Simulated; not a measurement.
# Timings for CH2BLiO: PBE, CCSD(T) and more

CH2BLiO has 6 atoms, and is taken here as neutral and with spin multiplicity 1. A run at the CCSD(T)/def2-TZVPP level (140 basis functions) took 19 s, on 2 threads of an Arm Neoverse N1. Every run below took under a minute.

Neighbour distances include: B–O 1.35 Å, B–C 1.36 Å, Li–C 1.91 Å, Li–B 2.60 Å. Single points, computed with an electronic-structure code. Settings: def2-TZVPP (140 functions). Each run used 2 threads of an Arm Neoverse N1.
- PBE-D4: 1.9 s; energy −146.75447 hartree
- r²SCAN-D4: 3.7 s; energy −146.86458 hartree
- B3LYP-D4: 2.4 s; energy −146.96774 hartree
- PBE0-D4: 2.2 s; energy −146.76337 hartree, HOMO–LUMO gap 3.80 eV
- ωB97M-V: 9.0 s; energy −146.89070 hartree
- CCSD(T) (3 frozen orbitals): 19 s; energy −146.64580 hartree, correlation energy −0.57875 hartree

On like hardware and at like settings, r²SCAN-D4 took about 2.0 times as long as PBE-D4, ωB97M-V about 4.7 times and CCSD(T) about 9.7 times.

The CCSD(T) run was launched with `dft run in.yaml --threads 2 --pin off --events-out ev --progress --plain --max-ram 4352MiB`.

Each time is the wall time of a single run on a host shared with other jobs, which makes it rough. The program was a development build of December 2026, and later builds may differ in speed. Unless noted, its times include a search for a lower state from other starts. The results hold for the settings shown, and need not be converged.
